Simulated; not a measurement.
# RuCo: results and run times by method

The system is a crystal of composition RuCo. A relaxation of cell and atoms at the B3LYP level (2 atoms, 6×6×4 k mesh) finished in 96 s, on one NVIDIA H100 GPU and 2 threads of an AMD EPYC 7R13 (Zen 3).

Starting cell: 2 atoms, space group P-6m2, edges of 2.651, 2.651 and 4.096 Å, angles of 90°, 90° and 120°, 12.46 Å³ per atom. Relaxations of cell and atoms, run with an electronic-structure code. Settings: spin-polarised.

| Method | Basis | k mesh | Relaxed volume (Å³/atom) | Gap (eV) | Net moment (μB) | Wall time | Hardware | Notes |
| --- | --- | --- | --- | --- | --- | --- | --- | --- |
| PBE-D4 | PAW, 420 eV | 11×11×7 | 12.08 | none | 0.88 | 53 s | 2 threads, Intel Xeon at 2.5 GHz (Skylake/Cascade Lake) |  |
| revPBE | PAW, 420 eV | 11×11×7 | 12.52 | none | 1.01 | 40 s | 2 threads, Intel Xeon at 2.5 GHz (Skylake/Cascade Lake) |  |
| r²SCAN | PAW, 500 eV | 24×24×14 | 12.25 | none | 1.63 | 18 min | 1 thread, Intel Xeon Platinum 8259CL (Cascade Lake) | also populations |
| B3LYP | PAW, 420 eV | 6×6×4 | 12.79 | none | 1.81 | 96 s | 1 × NVIDIA H100 + 2 threads, AMD EPYC 7R13 (Zen 3) | also fields on a grid |
| HSE06 | PAW, 420 eV | 6×6×4 | 12.56 | none | 2.63 | 2.4 min | 1 × NVIDIA H100 + 2 threads, AMD EPYC 7R13 (Zen 3) |  |
| PBE0 | PAW, 420 eV | 6×6×4 | 12.32 | none | 1.81 | 2.1 min | 1 × NVIDIA H100 + 2 threads, AMD EPYC 7R13 (Zen 3) | also fields on a grid |

No ratio to PBE-D4 is drawn for the higher levels, since the runs differ in hardware and settings.

The r²SCAN run was launched with `dft run input.yaml --threads 1 --pin off --max-ram 2560MiB --backend cpu --events-out ev --progress --plain --runs-dir out`.

Times are wall-clock times, each measured once on a host shared with other jobs, which makes it rough. Other jobs may have used the GPU too. The program was a development build of December 2026, and later builds may differ in speed. With spin, its times can include a search for a lower state. The 6×6×4 mesh is coarse, and a denser one would cost more. Some runs may not have reached the lowest state. The results hold for the settings shown, and need not be converged.
